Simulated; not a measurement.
# The cost of calculations on AlH2OCl3

AlH2OCl3 has 7 atoms, and is taken here as neutral and with spin multiplicity 3, which need not be its ground state. A run at the PBE0-D4/def2-TZVP level (191 basis functions) needed 11 s, on 4 threads of an Arm Neoverse V2.

Neighbour distances: Al–Cl 2.11 to 2.14 Å, Al–O 1.98 Å, O–H 0.98 Å. Single points, computed with an electronic-structure code. Settings: def2-TZVP (191 functions); unrestricted; no search from other starts. Each run used 4 threads of an Arm Neoverse V2.
- PBE-D4 (started from an earlier run): 4.1 s; energy −1698.79247 hartree
- r²SCAN-D4 (started from an earlier run): 11 s; energy −1699.40407 hartree
- PBE0-D4: 11 s; energy −1698.89999 hartree

No ratio to PBE-D4 is drawn for r²SCAN-D4 or PBE0-D4, because of different settings or a start from an earlier run.

The PBE0-D4 run was launched with `dft run in.yaml --threads 4 --pin off --events-out ev --progress --plain --max-ram 3916MiB`.

Each time is the wall time of a single run on a host shared with other jobs, which makes it rough. The times of the program are those of a development build of December 2026. The results hold for the settings shown, and need not be converged.
